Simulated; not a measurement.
# Si4H8 at 6 levels of theory: results, times and hardware

Si4H8 has 12 atoms, and is taken here as neutral and with spin multiplicity 1. A run at the CCSD(T)/def2-TZVP level (196 basis functions) needed 31 s, on 4 threads of an Arm Neoverse V1, building on an earlier run. Every run below took under a minute.

Neighbour distances: Si–Si 2.33 to 2.34 Å, Si–H 1.49 to 1.50 Å. Single points, computed with an electronic-structure code. Settings: def2-TZVP (196 functions); no search from other starts; started from an earlier run. Hardware for each run: 4 threads of an Arm Neoverse V1.
- LDA: 1.1 s; energy −1158.07031 hartree, HOMO–LUMO gap 3.89 eV
- PBE-D4 (also forces): 2.5 s; energy −1162.17600 hartree, HOMO–LUMO gap 3.90 eV, dipole 0.09 D
- r²SCAN-D4: 4.2 s; energy −1162.66793 hartree, HOMO–LUMO gap 4.25 eV
- HSE06-D4: 3.0 s; energy −1162.26620 hartree, HOMO–LUMO gap 4.90 eV
- PBE0-D4: 2.9 s; energy −1162.29404 hartree, HOMO–LUMO gap 5.66 eV
- CCSD(T) (20 frozen orbitals): 31 s; energy −1160.94737 hartree, correlation energy −0.57168 hartree

No ratio to PBE-D4 is drawn for the higher levels, since the runs differ in settings.

The CCSD(T) run was launched with `dft run in.yaml --threads 4 --pin off --events-out ev --progress --plain --max-ram 3916MiB`.

Times are wall-clock times, each measured once on a shared host, where other jobs can slow it. The program was a development build of December 2026, and later builds may differ in speed. The results hold for the settings shown, and need not be converged.
